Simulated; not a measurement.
What ωB97M-V and B2PLYP cost for C4H4O2

C4H4O2 has 10 atoms, and is taken here with a charge of −1 and with spin multiplicity 2. A run at the B2PLYP/x2c-TZVPPall level (242 basis functions) took 28 s, on 4 threads of an Intel Xeon Platinum 8488C (Sapphire Rapids).

Neighbour distances: C–O 1.19 to 1.45 Å, C–C 1.32 to 1.53 Å, C–H 1.08 to 1.09 Å. Single point, run with an electronic-structure code. Settings: aug-cc-pVTZ (368 functions); unrestricted. ωB97M-V took 2.5 min on 4 threads of an Intel Xeon Platinum 8488C (Sapphire Rapids). Result: energy −305.22221 hartree.

Another geometry was used too. Neighbour distances: C–O 1.33 to 1.74 Å, C–C 1.31 to 1.66 Å, C–H 0.72 to 1.22 Å. The geometry need not be a minimum. Single point, run with an electronic-structure code. Settings: x2c-TZVPPall (242 functions); unrestricted. B2PLYP (6 frozen orbitals) took 28 s on 4 threads of an Intel Xeon Platinum 8488C (Sapphire Rapids). Result: energy −304.85525 hartree.

The B2PLYP/x2c-TZVPPall run was launched with:
    dft run in.yaml --threads 4 --pin off --events-out ev --progress --plain --max-ram 10444MiB

Times are wall-clock times, each measured once on a host shared with other jobs, which makes it rough. The times of the program are those of a development build of December 2026. Unless noted, its times include a search for a lower state from other starts. The results hold for the settings shown, and need not be converged.
